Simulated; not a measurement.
# What PBE and HSE06 cost for NbW17S36

The system is a supercell of composition NbW17S36 with a charge of −1 per cell. A run at the HSE06 level (54 atoms, 1×1×1 shifted k mesh) needed 24 s, on one NVIDIA H100 GPU and 2 threads of an AMD EPYC 7R13 (Zen 3), building on an earlier run. Every run below took under a minute.

Cell: 54 atoms, edges of 9.381, 9.381 and 12.165 Å, angles of 90°, 90° and 120°, 17.17 Å³ per atom. Single points with forces, computed with an electronic-structure code. Settings: a 1×1×1 shifted k mesh; no spin polarisation. Each run used one NVIDIA H100 GPU and 2 threads of an AMD EPYC 7R13 (Zen 3).
- LDA (plane waves to 420 eV with PAW (an earlier set)): 2.6 s; gap 1.63 eV, largest force 0.443 eV/Å
- PBE (plane waves to 550 eV with PAW (an earlier set)): 3.0 s; gap 1.68 eV, largest force 0.008 eV/Å
- r²SCAN (plane waves to 500 eV with PAW (an earlier set)): 2.5 s; gap 1.81 eV, largest force 0.299 eV/Å
- HSE06 (plane waves to 420 eV with PAW (an earlier set); started from an earlier run; also populations and analysis of states): 24 s; largest force 0.529 eV/Å

No ratio to PBE is drawn for r²SCAN or HSE06, since the runs differ in settings. At one k point in this cell, the results of HSE06 may be off.

Times are wall-clock times, each measured once on a shared host, where other jobs can slow it. Other jobs may have used the GPU too. The times of the program are those of a development build of December 2026. Gaps lie between the cell's highest filled and lowest empty level on the k mesh. The 1×1×1 mesh is coarse, and a denser one would cost more. Results belong to these settings; their convergence is not shown here.
